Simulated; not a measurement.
# The cost of calculations on LiBNS

LiBNS has 4 atoms, and is taken here with a charge of +1 and with spin multiplicity 3, which need not be its ground state. A run at the CCSD(T)/def2-TZVPP level (123 basis functions) finished in 88 s, on 1 thread of an AMD EPYC (Zen 3).

Neighbour distances: B–S 1.67 Å, B–N 1.32 Å, Li–N 1.91 Å. Single points, run with an electronic-structure code. Settings: unrestricted. Each one ran with 1 thread of an AMD EPYC (Zen 3).
- PBE0 (def2-TZVPD, 137 functions; also forces): 30 s; energy −484.84209 hartree
- CCSD(T) (def2-TZVPP, 123 functions; 7 frozen orbitals): 88 s; energy −484.43616 hartree, correlation energy −0.47902 hartree

No ratio is drawn from the two times, since the runs differ in settings. ⟨S²⟩ of the unrestricted determinant reaches 2.21, against 2.00 for a pure spin state. The T1 diagnostic reaches 0.053, so coupled cluster is less dependable here than usual.

The CCSD(T)/def2-TZVPP run was launched with `dft run input.yaml --threads 1 --pin off --max-ram 2610MiB --events-out events.jsonl --progress --plain --runs-dir runs`.

Times are wall-clock times, each measured once on a host shared with other jobs, which makes it rough. The times of the program are those of a development build of December 2026. Unless noted, its times include a search for a lower state from other starts. Results belong to these settings; their convergence is not shown here.
